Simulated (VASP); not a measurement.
# GaSi6As: results and run times by method

The system is an interface cell of composition GaSi6As. A run at the HSE06 level (8 atoms, 4×3×2 k mesh) finished in 27 min in VASP, with 1 MPI rank on an Intel Xeon.

Cell: 8 atoms, edges of 3.842, 5.433 and 7.823 Å, angles of 90°. Single points with forces, stress and fields on a grid, run with VASP 6.6.1. Settings: plane waves to 400 eV with PAW (As, Ga_d, Si); no spin polarisation. Hardware for each run: 1 MPI rank on an Intel Xeon.
- PBEsol (6×4×3 mesh): 62 s; gap 0.21 eV, largest force 0.025 eV/Å
- HSE06 (4×3×2 mesh): 27 min; gap 0.92 eV, largest force 0.136 eV/Å

No cost ratio is given, since the runs differ in settings. The time of HSE06 includes a first step with PBE, which took 29 s.

Each step of the HSE06 run was launched with `mpirun -np 1 vasp_std > vasp.out`.

Times are wall-clock times, each measured once on a shared host, where other jobs can slow it. Gaps lie between the cell's highest filled and lowest empty level on the k mesh. The results hold for the settings shown, and need not be converged.
